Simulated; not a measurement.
How long does CCSD(T) take for SnGeSiH4?

SnGeSiH4 has 7 atoms, and is taken here with a charge of +1 and with spin multiplicity 2. A run at the CCSD(T)/def2-SVP level (96 basis functions) finished in 15 s, on 2 threads of an Intel Xeon 6975P-C (Granite Rapids).

Neighbour distances include: Sn–Ge 2.87 Å, Sn–Si 2.79 Å, Ge–Si 2.48 Å, Sn–H 2.08 Å. Single points, computed with an electronic-structure code. Settings: unrestricted; core potential. Each run used 2 threads of an Intel Xeon 6975P-C (Granite Rapids).

Method   Basis                       Energy (hartree)  Correlation energy (hartree)  Wall time  Notes
PBE0     def2-TZVPD (189 functions)  −2582.54895       –                             6.9 s      also forces
MP2      def2-TZVPP (196 functions)  −2580.37668       −0.65885                      9.0 s      18 frozen orbitals
CCSD(T)  def2-SVP (96 functions)     −2579.79485       −0.45627                      15 s       18 frozen orbitals

No ratio to PBE0/def2-TZVPD is drawn for MP2/def2-TZVPP or CCSD(T)/def2-SVP, since the runs differ in settings.

The CCSD(T)/def2-SVP run was launched with:
    dft run input.yaml --threads 2 --pin off --max-ram 4350MiB --events-out events.jsonl --progress --plain --runs-dir runs

Times are wall-clock times, each measured once on a host shared with other jobs, which makes it rough. The times of the program are those of a development build of December 2026. Unless noted, its times include a search for a lower state from other starts. The results hold for the settings shown, and need not be converged.
